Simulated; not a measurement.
SrO2: results and run times by method

SrO2 has 3 atoms, and is taken here with a charge of −1 and with spin multiplicity 2. A run at the PBE-QIDH/def2-TZVPD level (113 basis functions) needed 4.5 s, on 4 threads of an Arm Neoverse V2, building on an earlier run. Every run below took under a minute.

Neighbour distances: Sr–O 2.11 Å. Single points, run with an electronic-structure code. Settings: def2-TZVPD (113 functions); unrestricted; no search from other starts; core potential; started from an earlier run. Each run used 4 threads of an Arm Neoverse V2.

Method     Energy (hartree)  Wall time  Notes
PBE-D4     −181.06716        1.1 s      also forces
r²SCAN-D4  −181.14730        2.0 s
PBE0-D4    −181.02322        1.6 s
ωB97M-V    −181.07432        12 s
PBE-QIDH   −180.92722        4.5 s      2 frozen orbitals

No ratio to PBE-D4 is drawn for the higher levels, since the runs differ in settings. The highest filled level lies above zero in at least one run, where the extra charge is then held only by the finite basis.

The PBE-QIDH run was launched with:
    dft run in.yaml --threads 4 --pin off --events-out ev --progress --plain --max-ram 3916MiB

Times are wall-clock times, each measured once on a host shared with other jobs, which makes it rough. The times of the program are those of a development build of December 2026. The results hold for the settings shown, and need not be converged.
